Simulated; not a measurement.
ZnH: results and run times by method

ZnH has 2 atoms, and is taken here with a charge of +1 and with spin multiplicity 1. A run at the CCSDTQ/def2-SVP level (36 basis functions) finished in 23 s, on one NVIDIA H100 GPU and 2 threads of an AMD EPYC 7R13 (Zen 3). Every run below took under a minute.

Neighbour distances: Zn–H 1.62 Å. Single points, run with an electronic-structure code. Settings: def2-SVP (36 functions).

Method    Energy (hartree)  Correlation energy (hartree)  HOMO–LUMO gap (eV)  Wall time  Hardware                                            Notes
PBE       −1779.10990       –                             4.17                0.39 s     1 thread, AMD EPYC 7R13 (Zen 3)
r²SCAN    −1779.36704       –                             –                   0.88 s     1 thread, AMD EPYC 7R13 (Zen 3)
HF        −1777.82572       –                             –                   0.30 s     1 thread, AMD EPYC 7R13 (Zen 3)                     unrestricted
B3LYP     −1779.43802       –                             –                   0.52 s     1 thread, AMD EPYC 7R13 (Zen 3)
PBE0      −1779.13924       –                             6.09                0.49 s     1 thread, AMD EPYC 7R13 (Zen 3)
ωB97M-V   −1779.29023       –                             10.25               1.5 s      1 thread, AMD EPYC 7R13 (Zen 3)
B2PLYP    −1779.05478       –                             –                   0.71 s     1 thread, AMD EPYC 7R13 (Zen 3)                     9 frozen orbitals
RPA@PBE   −1778.18969       −0.37985                      –                   0.61 s     1 thread, AMD EPYC 7R13 (Zen 3)                     9 frozen orbitals
CCSD(T)   −1778.10818       −0.28247                      –                   0.33 s     1 thread, AMD EPYC 7R13 (Zen 3)                     9 frozen orbitals
CCSDT(Q)  −1778.10677       −0.28106                      –                   2.0 s      1 thread, AMD EPYC 7R13 (Zen 3)                     9 frozen orbitals
CCSDTQ    −1778.10708       −0.28136                      –                   23 s       1 × NVIDIA H100 + 2 threads, AMD EPYC 7R13 (Zen 3)  9 frozen orbitals

At the same numerical settings on the same kind of machine, CCSDT(Q) took about 1.4 times as long as ωB97M-V. No ratio to ωB97M-V is drawn for the other higher levels, because of different hardware or a very short run. CCSDTQ lies 1.10 millihartree above CCSD(T). A busy host probably lengthened the run of CCSDTQ.

The CCSDTQ run was launched with:
    dft run in.yaml --threads 2 --pin off --events-out ev --progress --plain --max-ram 24576MiB --backend cuda --devices 0, --max-vram 18GiB

Each time is the wall time of a single run on a shared host, where other jobs can slow it. Other jobs may have used the GPU too. The program was a development build of December 2026, and later builds may differ in speed. Unless noted, its times include a search for a lower state from other starts. Results belong to these settings; their convergence is not shown here.
